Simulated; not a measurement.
# The cost of calculations on CH3AgCl

CH3AgCl has 6 atoms, and is taken here with a charge of +1 and with spin multiplicity 1. A run at the CCSD(T)/def2-TZVPPD level (195 basis functions) finished in 41 s, on 4 threads of an Intel Xeon Platinum 8259CL (Cascade Lake).

Neighbour distances: Ag–Cl 2.45 Å, C–Cl 1.81 Å, C–H 1.09 Å. Single points, computed with an electronic-structure code. Settings: core potential. Each one ran with 4 threads of an Intel Xeon Platinum 8259CL (Cascade Lake).

| Method | Basis | Energy (hartree) | Correlation energy (hartree) | HOMO–LUMO gap (eV) | Wall time | Notes |
| --- | --- | --- | --- | --- | --- | --- |
| BLYP-D4 | def2-TZVPPD (195 functions) | −646.81964 | – | – | 1.6 s |  |
| PBE-D4 | def2-TZVPPD (195 functions) | −646.63934 | – | – | 1.3 s |  |
| B97M-V | def2-TZVPPD (195 functions) | −646.74329 | – | – | 5.0 s |  |
| r²SCAN-D4 | def2-TZVPPD (195 functions) | −646.86322 | – | – | 2.4 s |  |
| B3LYP-D4 | def2-TZVPPD (195 functions) | −646.95043 | – | – | 2.0 s |  |
| PBE0-D4 | def2-TZVPPD (195 functions) | −646.67180 | – | 5.86 | 1.9 s |  |
| ωB97M-V | def2-TZVPPD (195 functions) | −646.76284 | – | – | 5.5 s |  |
| B2PLYP | def2-TZVPPD (195 functions) | −646.62174 | – | – | 3.5 s | 6 frozen orbitals |
| MP2 | def2-QZVPPD (329 functions) | −646.18383 | −1.11655 | – | 8.0 s | 6 frozen orbitals |
| CCSD(T) | def2-TZVPPD (195 functions) | −646.09415 | −1.04289 | – | 41 s | 6 frozen orbitals |

On like hardware and at like settings, ωB97M-V/def2-TZVPPD took about 4.2 times as long as PBE-D4/def2-TZVPPD, B2PLYP/def2-TZVPPD about 2.7 times and CCSD(T)/def2-TZVPPD about 31 times. No ratio to PBE-D4/def2-TZVPPD is drawn for MP2/def2-QZVPPD, since the runs differ in settings.

The CCSD(T)/def2-TZVPPD run was launched with `dft run in.yaml --threads 4 --pin off --events-out ev --progress --plain --max-ram 9574MiB`.

Times are wall-clock times, each measured once on a shared host, where other jobs can slow it. The times of the program are those of a development build of December 2026. Unless noted, its times include a search for a lower state from other starts. The results hold for the settings shown, and need not be converged.
